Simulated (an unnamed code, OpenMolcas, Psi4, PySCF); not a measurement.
# Timings for ClF: PBE, CCSD(T) and more

ClF has 2 atoms, and is taken here as neutral and with spin multiplicity 3, which need not be its ground state. A run at the CCSD(T)/def2-QZVPP level (127 basis functions) finished in 6.0 s in the unnamed code, on 4 threads of an Arm Neoverse V2.

Neighbour distances: Cl–F 1.62 Å. Single points, run with the unnamed code.

| Method | Basis | Energy (hartree) | Correlation energy (hartree) | Wall time | Hardware | Notes |
| --- | --- | --- | --- | --- | --- | --- |
| PBE | 6-31G (22 functions) | −559.48821 | – | 0.90 s | 1 thread, AMD EPYC 7R13 (Zen 3) | unrestricted |
| revPBE | 6-31G (22 functions) | −559.65235 | – | 0.62 s | 1 thread, AMD EPYC 7R13 (Zen 3) | unrestricted |
| r²SCAN | 6-31G (22 functions) | −559.69395 | – | 1.8 s | 1 thread, AMD EPYC 7R13 (Zen 3) | unrestricted |
| HF | 6-31G (22 functions) | −558.65238 | – | 0.12 s | 1 thread, AMD EPYC 7R13 (Zen 3) | unrestricted |
| B3LYP | 6-31G (22 functions) | −559.77745 | – | 0.68 s | 1 thread, AMD EPYC 7R13 (Zen 3) | unrestricted |
| PBE0 | 6-31G (22 functions) | −559.51739 | – | 1.1 s | 1 thread, AMD EPYC 7R13 (Zen 3) | unrestricted |
| ωB97M-V | 6-31G (22 functions) | −559.70998 | – | 1.9 s | 1 thread, AMD EPYC 7R13 (Zen 3) | unrestricted |
| B2PLYP | 6-31G (22 functions) | −559.49172 | – | 0.96 s | 1 thread, AMD EPYC 7R13 (Zen 3) | 6 frozen orbitals; unrestricted |
| RPA@PBE | 6-31G (22 functions) | −558.89600 | −0.26448 | 1.0 s | 1 thread, AMD EPYC 7R13 (Zen 3) | 6 frozen orbitals; unrestricted |
| CCSD(T) | 6-31G (22 functions) | −558.81704 | −0.16466 | 0.64 s | 1 thread, AMD EPYC 7R13 (Zen 3) | 6 frozen orbitals; unrestricted |
| CCSD(T) | def2-QZVPP (127 functions) | −559.31725 | −0.50602 | 6.0 s | 4 threads, Arm Neoverse V2 | 6 frozen orbitals; unrestricted |
| CCSDT(Q) | 6-31G (22 functions) | −558.81815 | −0.16576 | 3.9 s | 1 thread, AMD EPYC 7R13 (Zen 3) | 6 frozen orbitals; unrestricted |
| CCSDTQ | 6-31G (22 functions) | −558.81813 | −0.16574 | 37 s | 1 × NVIDIA H100 + 2 threads, AMD EPYC 7R13 (Zen 3) | 6 frozen orbitals; unrestricted |
| full CI | 6-31G (22 functions) | −558.81814 | – | 7.5 s | 1 × NVIDIA H100 + 2 threads, AMD EPYC 7R13 (Zen 3) | 6 frozen orbitals; restricted open-shell |

No ratio to PBE/6-31G is drawn for the higher levels, because of different hardware or settings or searches for a lower state. CCSDTQ/6-31G lies 1.09 millihartree below CCSD(T)/6-31G.

Neighbour distances: Cl–F 1.62 Å. Single points, computed with Psi4 1.11. Settings: cc-pVTZ (64 functions); unrestricted.

| Method | Energy (hartree) | Correlation energy (hartree) | Dipole (D) | Hardware | Notes |
| --- | --- | --- | --- | --- | --- |
| BLYP | −559.89969 | – | 0.62 | 1 thread, Intel Xeon at 2.5 GHz (Skylake/Cascade Lake) |  |
| r²SCAN | −559.82914 | – | 0.71 | 1 thread, Intel Xeon at 2.5 GHz (Skylake/Cascade Lake) |  |
| HF | −558.79001 | – | 1.56 | 1 thread, Intel Xeon at 2.5 GHz (Skylake/Cascade Lake) | also forces |
| HSE06 | −559.68017 | – | 0.86 | 1 thread, Intel Xeon at 2.5 GHz (Skylake/Cascade Lake) |  |
| B2PLYP | −559.71287 | – | – | 1 thread, Intel Xeon at 2.5 GHz (Skylake/Cascade Lake) | 6 frozen orbitals; density fitting for correlation |
| MP2 | −559.21455 | −0.42454 | – | 1 thread, Intel Xeon at 2.5 GHz (Skylake/Cascade Lake) | 6 frozen orbitals |
| MP3 | −559.22838 | −0.43837 | – | 1 thread, Intel Xeon at 2.5 GHz (Skylake/Cascade Lake) | 6 frozen orbitals |
| CCSD(T) | −559.25169 | −0.46168 | – | 1 thread, AMD EPYC 7R43 (Zen 3) | 6 frozen orbitals |

MP2 gives 92 % of the correlation energy of CCSD(T).

The geometry is the same as just above. Single points, computed with PySCF 2.14.0. Settings: cc-pVTZ (64 functions); unrestricted. Hardware for each run: 1 thread of an Arm Neoverse V2.

| Method | Energy (hartree) | Correlation energy (hartree) | Dipole (D) | Notes |
| --- | --- | --- | --- | --- |
| PBE | −559.62571 | – | 0.60 |  |
| r²SCAN | −559.82913 | – | 0.71 |  |
| PBE0 | −559.65220 | – | 0.85 |  |
| B2PLYP | −559.71285 | – | – | 6 frozen orbitals |
| CCSD(T) | −559.25169 | −0.46168 | – | 6 frozen orbitals |

The geometry is the same as just above. Single points, computed with OpenMolcas 26.06. Settings: cc-pVTZ (64 functions). Each run used 1 thread of an Arm Neoverse V2.

| Method | Energy (hartree) | Dipole (D) | Notes |
| --- | --- | --- | --- |
| PBE | −559.62571 | 0.60 | unrestricted |
| r²SCAN | −559.82916 | 0.71 | unrestricted |
| HF | −558.79001 | 1.56 | unrestricted |
| B3LYP | −559.91380 | 0.82 | unrestricted |
| CCSD(T) | −559.25181 | – | 6 frozen orbitals; restricted open-shell |

The CCSD(T)/def2-QZVPP run was launched with `dft run in.yaml --threads 4 --pin off --events-out ev --progress --plain --max-ram 9574MiB`.

Each time is the wall time of a single run on a host shared with other jobs, which makes it rough. Other jobs may have used the GPU too. The times of the unnamed code are those of a development build of December 2026. Unless noted, its times include a search for a lower state from other starts. The results hold for the settings shown, and need not be converged.
